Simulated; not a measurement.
# Timings for CuAlSe2: PBE, HSE06 and more

The system is a crystal of composition CuAlSe2. A run at the HSE06 level (4 atoms, 6×6×4 k mesh) finished in 76 s, on 2 threads of an Intel Xeon Platinum 8488C (Sapphire Rapids). Every run below took under five minutes.

Cell: 4 atoms, space group P4/mmm, edges of 3.716, 3.716 and 5.170 Å, angles of 90°, 17.85 Å³ per atom. Single points with forces and stress, run with an electronic-structure code. Settings: no spin polarisation. Each run used 2 threads of an Intel Xeon Platinum 8488C (Sapphire Rapids).
- PBE (plane waves to 420 eV with PAW; 8×8×6 mesh; also bands on a path): 6.7 s; no gap, pressure 1.9 GPa
- r²SCAN (plane waves to 500 eV with PAW; 8×8×6 mesh; also bands on a path): 8.7 s; no gap, pressure 0.1 GPa
- HSE06 (plane waves to 420 eV with PAW; 6×6×4 mesh; also fields on a grid): 76 s; no gap, pressure −0.1 GPa

No ratio to PBE is drawn for r²SCAN or HSE06, since the runs differ in settings.

Starting cell: 4 atoms, space group P4/mmm, edges of 3.744, 3.744 and 5.203 Å, angles of 90°, 18.24 Å³ per atom. Relaxation of cell and atoms, run with an electronic-structure code. Settings: plane waves to 500 eV with PAW; a 6×6×4 k mesh; no spin polarisation. r²SCAN took 16 s on 2 threads of an Intel Xeon Platinum 8488C (Sapphire Rapids). Result: relaxed volume 17.85 Å³/atom, no gap.

The HSE06 run was launched with `dft run input.yaml --threads 2 --pin off --max-ram 2211MiB --backend cpu --events-out ev --progress --plain --runs-dir out`.

Times are wall-clock times, each measured once on a shared host, where other jobs can slow it. The times of the program are those of a development build of December 2026. The results hold for the settings shown, and need not be converged.
